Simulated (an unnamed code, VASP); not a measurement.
# How long does r²SCAN take for GaSbCl6?

The system is a crystal of composition GaSbCl6. A relaxation of cell and atoms at the r²SCAN+rVV10 level (8 atoms, 4×4×4 k mesh) finished in 90 s in the unnamed code, on 4 threads of an Arm Neoverse V1.

Starting cell: 8 atoms, space group R-3, edges of 6.571 Å, angles of 106.5°, 29.96 Å³ per atom. Relaxation of cell and atoms, computed with the unnamed code. Further output: fields on a grid. Settings: plane waves to 500 eV with PAW; a 4×4×4 k mesh; no spin polarisation. r²SCAN+rVV10 took 90 s on 4 threads of an Arm Neoverse V1. Result: relaxed volume 26.28 Å³/atom, gap 2.16 eV.

The cell is the same as at the start above. Single point with forces and stress, run with VASP 6.6.1. Settings: plane waves to 500 eV with PAW (Cl, Ga_d, Sb); a 4×4×4 k mesh; no spin polarisation; PBEsol. Result: gap 1.24 eV, pressure −0.1 GPa, largest force 0.011 eV/Å.

The r²SCAN+rVV10 run was launched with `dft run input.yaml --threads 4 --pin off --max-ram 4608MiB --backend cpu --events-out ev --progress --plain --runs-dir out`.

Each time is the wall time of a single run on a host shared with other jobs, which makes it rough. The times of the unnamed code are those of a development build of December 2026. Gaps are read on the k mesh, which can miss the band edges. The results hold for the settings shown, and need not be converged.
